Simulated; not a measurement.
# The cost of calculations on CH7BOS

CH7BOS (SMILES CBO.S) has 11 atoms, and is taken here as neutral and with spin multiplicity 1. A geometry optimisation at the B3LYP-D4/6-31G* level (78 basis functions) finished in 2.8 min, on 1 thread of an Arm Neoverse V2. Every run below took under five minutes.

Neighbour distances include: B–O 1.34 Å, B–C 1.58 Å, S–H 1.33 Å, O–H 0.96 Å. No bond of normal length joins CH5BO and H2S, which come within 2.01 Å. Single points, computed with an electronic-structure code. Each run used 2 threads of an Arm Neoverse V1.
- r²SCAN-D4 (def2-SVP, 95 functions; no search from other starts): 1.5 s; energy −540.28386 hartree
- HF (STO-3G, 31 functions): 0.12 s; energy −532.89410 hartree

No ratio is drawn from the two times, since the runs differ in settings.

Neighbour distances at the start include: B–O 1.39 Å, B–C 1.57 Å, S–H 1.35 to 1.37 Å, O–H 0.97 Å. No bond of normal length joins CH5BO and H2S, which come within 2.21 Å. Geometry optimisation, computed with an electronic-structure code. Settings: 6-31G* (78 functions). B3LYP-D4 took 2.8 min on 1 thread of an Arm Neoverse V2. Result: energy −540.63743 hartree, dipole 2.78 D.

The B3LYP-D4/6-31G* run was launched with `dft run input.yaml --threads 1 --pin off --max-ram 2048MiB --backend cpu --events-out ev --progress --plain --runs-dir out`.

Times are wall-clock times, each measured once on a shared host, where other jobs can slow it. The times of the program are those of a development build of December 2026. Unless noted, its times include a search for a lower state from other starts. The results hold for the settings shown, and need not be converged.
